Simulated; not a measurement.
What r²SCAN and CCSD(T) cost for C2LiMg

C2LiMg (SMILES [Li-]1[C]2[Mg][C+]12) has 4 atoms, and is taken here as neutral and with spin multiplicity 2. A run at the CCSD(T)/def2-TZVPP level (113 basis functions) took 44 s, on 1 thread of an Arm Neoverse V2. Every run below took under a minute.

Neighbour distances: Mg–C 2.20 Å, C–C 1.27 Å, Li–C 2.00 Å. Single points, computed with an electronic-structure code. Settings: unrestricted. Each run used 1 thread of an Arm Neoverse V2.

Method   Basis                       Energy (hartree)  Correlation energy (hartree)  Dipole (D)  Wall time  Notes
PBE0     def2-TZVPD (126 functions)  −283.52275        –                             4.47        4.8 s      also forces
CCSD(T)  def2-TZVPP (113 functions)  −283.30375        −0.55206                      –           44 s       3 frozen orbitals

No ratio is drawn from the two times, since the runs differ in settings.

Another geometry was used too. Neighbour distances: Mg–C 2.20 to 2.32 Å, C–C 1.26 Å, Li–C 1.93 to 2.03 Å. Single point, run with an electronic-structure code. Settings: def2-SVP (55 functions); unrestricted; no search from other starts. r²SCAN-D4 took 2.1 s on 1 thread of an Arm Neoverse V2. Result: energy −283.50222 hartree.

The CCSD(T)/def2-TZVPP run was launched with:
    dft run input.yaml --threads 1 --pin off --max-ram 2610MiB --events-out events.jsonl --progress --plain --runs-dir runs

Each time is the wall time of a single run on a host shared with other jobs, which makes it rough. The times of the program are those of a development build of December 2026. Unless noted, its times include a search for a lower state from other starts. The results hold for the settings shown, and need not be converged.
